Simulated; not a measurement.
LuTe2: results and run times by method

The system is a crystal of composition LuTe2. A run at the r²SCAN level (3 atoms, 10×10×10 k mesh) finished in 39 s, on 2 threads of an Arm Neoverse V2.

Cell: 3 atoms, space group R-3m, edges of 7.394 Å, angles of 32.8°, 35.20 Å³ per atom. Single points with forces, stress and populations, computed with an electronic-structure code. Settings: a 10×10×10 k mesh; no spin polarisation. Hardware for each run: 2 threads of an Arm Neoverse V2.

Method  Basis        Gap (eV)  Pressure (GPa)  Largest force (eV/Å)  Wall time  Notes
LDA     PAW, 420 eV  none      −3.7            0.352                 13 s
PBEsol  PAW, 420 eV  none      −2.3            0.175                 13 s
r²SCAN  PAW, 500 eV  none      −0.5            0.132                 39 s       also fields on a grid

No ratio to LDA is drawn for r²SCAN, since the runs differ in settings.

The r²SCAN run was launched with:
    dft run input.yaml --threads 2 --pin off --max-ram 2662MiB --backend cpu --events-out ev --progress --plain --runs-dir out

Times are wall-clock times, each measured once on a shared host, where other jobs can slow it. The times of the program are those of a development build of December 2026. Results belong to these settings; their convergence is not shown here.
